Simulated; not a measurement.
# The cost of calculations on Li2OsF6

The system is a crystal of composition Li2OsF6. A run at the r²SCAN level (9 atoms, 6×6×8 k mesh) needed 5.5 min, on 1 thread of an Intel Xeon Platinum 8488C (Sapphire Rapids). Every run below took under ten minutes.

Cell: 9 atoms, space group P-3m1, edges of 5.947, 5.947 and 5.683 Å, angles of 90°, 90° and 120°, 19.34 Å³ per atom. Single points with forces, stress, bands on a path, DOS, Bader charges, populations and fields on a grid, run with an electronic-structure code. Settings: a 6×6×8 k mesh; spin-polarised. Each one ran with 1 thread of an Intel Xeon Platinum 8488C (Sapphire Rapids).

| Method | Basis | Gap (eV) | Pressure (GPa) | Largest force (eV/Å) | Net moment (μB) | Wall time | Notes |
| --- | --- | --- | --- | --- | --- | --- | --- |
| PBE | PAW, 420 eV | 0.04 | 0.0 | 0.000 | 2.00 | 3.8 min | started from an earlier run |
| r²SCAN | PAW, 500 eV | 0.66 | −1.8 | 0.341 | 2.00 | 5.5 min |  |

No ratio is drawn from the two times, since the runs differ in settings.

The r²SCAN run was launched with `dft run input.yaml --threads 1 --pin off --max-ram 2560MiB --backend cpu --events-out ev --progress --plain --runs-dir out`.

Each time is the wall time of a single run on a host shared with other jobs, which makes it rough. The program was a development build of December 2026, and later builds may differ in speed. With spin, its times can include a search for a lower state. Gaps are read on the k mesh, which can miss the band edges. Some runs may not have reached the lowest state. Results belong to these settings; their convergence is not shown here.
